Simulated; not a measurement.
# The cost of calculations on SnSi2H4

SnSi2H4 has 7 atoms, and is taken here as neutral and with spin multiplicity 1. A run at the r²SCAN-D4/def2-SVP level (82 basis functions) needed 4.8 s, on 1 thread of an Arm Neoverse N1. Every run below took under ten seconds.

Neighbour distances: Sn–Si 2.53 Å, Si–Si 2.34 Å, Sn–H 1.82 Å, Si–H 1.47 to 1.54 Å. Single points, run with an electronic-structure code. Each one ran with 1 thread of an Arm Neoverse N1.

| Method | Basis | Energy (hartree) | HOMO–LUMO gap (eV) | Wall time | Notes |
| --- | --- | --- | --- | --- | --- |
| r²SCAN-D4 | def2-SVP (82 functions) | −795.43994 | 1.16 | 4.8 s | no search from other starts; core potential |
| HF | STO-3G (49 functions) | −6536.69979 | – | 1.6 s |  |

No ratio is drawn from the two times, since the runs differ in settings.

The r²SCAN-D4/def2-SVP run was launched with `dft run input.yaml --threads 1 --pin off --max-ram 2610MiB --events-out events.jsonl --progress --plain --runs-dir runs`.

Each time is the wall time of a single run on a shared host, where other jobs can slow it. The times of the program are those of a development build of December 2026. Unless noted, its times include a search for a lower state from other starts. The results hold for the settings shown, and need not be converged.
